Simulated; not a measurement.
# The cost of calculations on Ga32CP31

The system is a supercell of composition Ga32CP31 with a charge of +1 per cell. A run at the HSE06 level (64 atoms, 1×1×1 shifted k mesh) took 43 s, on one NVIDIA GB200 GPU and 8 threads of an Arm Neoverse V2. Every run below took under a minute.

Cell: 64 atoms, edges of 10.877 Å, angles of 90°, 20.11 Å³ per atom. Single points with forces, populations and analysis of states, run with an electronic-structure code. Settings: a 1×1×1 shifted k mesh; spin-polarised; symmetry off. Each run used one NVIDIA GB200 GPU and 8 threads of an Arm Neoverse V2.
- r²SCAN (plane waves to 500 eV with PAW): 6.0 s; gap 0.09 eV, largest force 0.043 eV/Å, net moment 1.96 μB
- HSE06 (plane waves to 420 eV with PAW): 43 s; largest force 0.033 eV/Å

No cost ratio is given, since the runs differ in settings. At one k point in this cell, the results of HSE06 may be off.

The HSE06 run was launched with `dft run in.yaml --threads 8 --pin off --max-ram 118750MiB --runs-dir r --events-out ev --progress --plain --backend cuda --devices 0, --max-vram 170GiB`.

Times are wall-clock times, each measured once on a host shared with other jobs, which makes it rough. Other jobs may have used the GPU too. The times of the program are those of a development build of December 2026. With spin, its times can include a search for a lower state. Gaps lie between the cell's highest filled and lowest empty level on the k mesh. Results belong to these settings; their convergence is not shown here.
